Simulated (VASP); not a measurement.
# What PBE and r²SCAN cost for VGe

The system is a crystal of composition VGe. A run at the r²SCAN level (4 atoms, 2×2×2 k mesh) took 3.8 min in VASP, with 1 MPI rank on an Intel Xeon 6975P-C (Granite Rapids).

Cell: 2 atoms, space group P4/mmm, edges of 2.830, 2.830 and 3.586 Å, angles of 90°, 14.36 Å³ per atom. Single point with forces, stress and fields on a grid, computed with VASP 6.6.1. Settings: plane waves to 500 eV with PAW (Ge_d, V_sv); a 16×16×12 k mesh; no spin polarisation. PBE took 2.1 min with 1 MPI rank on an AMD EPYC 7R13 (Zen 3). Result: no gap, pressure 0.1 GPa.

A busy host probably lengthened the run of PBE.

Another cell: 4 atoms, space group P4/mmm, edges of 3.913, 3.913 and 4.054 Å, angles of 90°, 15.52 Å³ per atom. Single point with forces, stress and populations, computed with VASP 6.6.1. Settings: plane waves to 550 eV with PAW (Ge_d, V_sv); a 2×2×2 k mesh; spin-polarised. r²SCAN took 3.8 min with 1 MPI rank on an Intel Xeon 6975P-C (Granite Rapids). Result: no gap, pressure −11.1 GPa, net moment 1.84 μB.

The time of r²SCAN includes a first step with PBE, which took 41 s.

Each step of the r²SCAN run was launched with `mpirun -np 1 vasp_std > vasp.out`.

Each time is the wall time of a single run on a shared host, where other jobs can slow it. The 2×2×2 mesh is coarse, and a denser one would cost more. The results hold for the settings shown, and need not be converged.
